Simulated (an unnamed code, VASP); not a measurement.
# How long does HSE06 take for Ge2?

The system is a slab of composition Ge2. A run at the HSE06-D3(BJ) level (2 atoms, 6×6×1 k mesh) took 2.0 h in VASP, with 1 MPI rank on a virtual AMD Turin.

Cell: 2 atoms, edges of 4.022, 4.022 and 28.000 Å, angles of 90°, 90° and 120°. Single points with forces and stress, computed with VASP 6.6.1. Settings: no spin polarisation.

| Method | Basis | k mesh | Gap (eV) | Largest force (eV/Å) | Wall time | Hardware |
| --- | --- | --- | --- | --- | --- | --- |
| PBE-D3(BJ) | PAW (Ge_d), 410 eV | 12×12×1 | none | 0.002 | 3.1 min | 1 MPI rank, Intel Xeon (Emerald Rapids) |
| r²SCAN | PAW (Ge_d), 520 eV | 12×12×1 | none | 0.232 | 11 min | 1 MPI rank, AMD EPYC (Zen 5) |
| HSE06-D3(BJ) | PAW (Ge_d), 520 eV | 6×6×1 | none | 0.176 | 2.0 h | 1 MPI rank, virtual AMD Turin |

No ratio to PBE-D3(BJ) is drawn for r²SCAN or HSE06-D3(BJ), since the runs differ in hardware and settings. The times of r²SCAN and HSE06-D3(BJ) include a first step with PBE, which took 1.7 min and 2.8 min. A busy host probably lengthened the run of HSE06-D3(BJ).

The starting cell is the same as above. Relaxations of the atoms and part of the cell, computed with the unnamed code. Further output: fields on a grid. Settings: a 12×12×1 k mesh; no spin polarisation. Hardware for each run: 1 thread of an Arm Neoverse V2.

| Method | Basis | Gap (eV) |
| --- | --- | --- |
| PBE | PAW, 420 eV | none |
| r²SCAN | PAW, 500 eV | none |

Each step of the HSE06-D3(BJ) run was launched with `mpirun -np 1 vasp_std > vasp.out`.

Each time is the wall time of a single run on a shared host, where other jobs can slow it. Results belong to these settings; their convergence is not shown here.
